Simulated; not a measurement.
# The cost of calculations on Ti2Ni3Al5

The system is a crystal of composition Ti2Ni3Al5. A run at the r²SCAN level (10 atoms, 14×14×4 k mesh) needed 11 min, on 1 thread of an Intel Xeon at 2.5 GHz (Skylake/Cascade Lake).

Cell: 10 atoms, space group P4/mmm, edges of 2.858, 2.858 and 16.848 Å, angles of 90°, 13.76 Å³ per atom. Single points with forces and stress, computed with an electronic-structure code. Settings: no spin polarisation. Each one ran with 1 thread of an Intel Xeon at 2.5 GHz (Skylake/Cascade Lake).

| Method | Basis | k mesh | Gap (eV) | Pressure (GPa) | Largest force (eV/Å) | Wall time | Notes |
| --- | --- | --- | --- | --- | --- | --- | --- |
| PBE | PAW, 420 eV | 8×8×2 | none | 0.1 | 0.050 | 25 s |  |
| r²SCAN | PAW, 500 eV | 14×14×4 | none | −3.4 | 0.139 | 11 min | also bands on a path, DOS, Bader charges, populations and fields on a grid |

No cost ratio is given, since the runs differ in settings.

The r²SCAN run was launched with `dft run input.yaml --threads 1 --pin off --max-ram 2560MiB --backend cpu --events-out ev --progress --plain --runs-dir out`.

Each time is the wall time of a single run on a host shared with other jobs, which makes it rough. The times of the program are those of a development build of December 2026. The results hold for the settings shown, and need not be converged.
